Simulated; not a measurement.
# C2H5BGa at 2 levels of theory: results, times and hardware

C2H5BGa has 9 atoms, and is taken here as neutral and with spin multiplicity 2. A run at the r²SCAN-D4/def2-SVP level (99 basis functions) needed 3.3 s, on 2 threads of an Arm Neoverse V2.

Neighbour distances include: Ga–C 2.34 Å, C–C 1.31 Å, B–C 1.48 Å, C–H 1.08 to 1.10 Å. No bond of normal length joins C2H4BGa and H, which come within 1.95 Å. Single points, run with an electronic-structure code. Settings: unrestricted. Each one ran with 2 threads of an Arm Neoverse V2.
- r²SCAN-D4 (def2-SVP, 99 functions; no search from other starts): 3.3 s; energy −2028.39742 hartree
- HF (STO-3G, 38 functions): 3.9 s; energy −2002.91191 hartree

No cost ratio is given, since the runs differ in settings. ⟨S²⟩ of the unrestricted determinant reaches 1.39, against 0.75 for a pure spin state.

The r²SCAN-D4/def2-SVP run was launched with `dft run input.yaml --threads 2 --pin off --max-ram 4350MiB --events-out events.jsonl --progress --plain --runs-dir runs`.

Times are wall-clock times, each measured once on a shared host, where other jobs can slow it. The times of the program are those of a development build of December 2026. Unless noted, its times include a search for a lower state from other starts. Results belong to these settings; their convergence is not shown here.
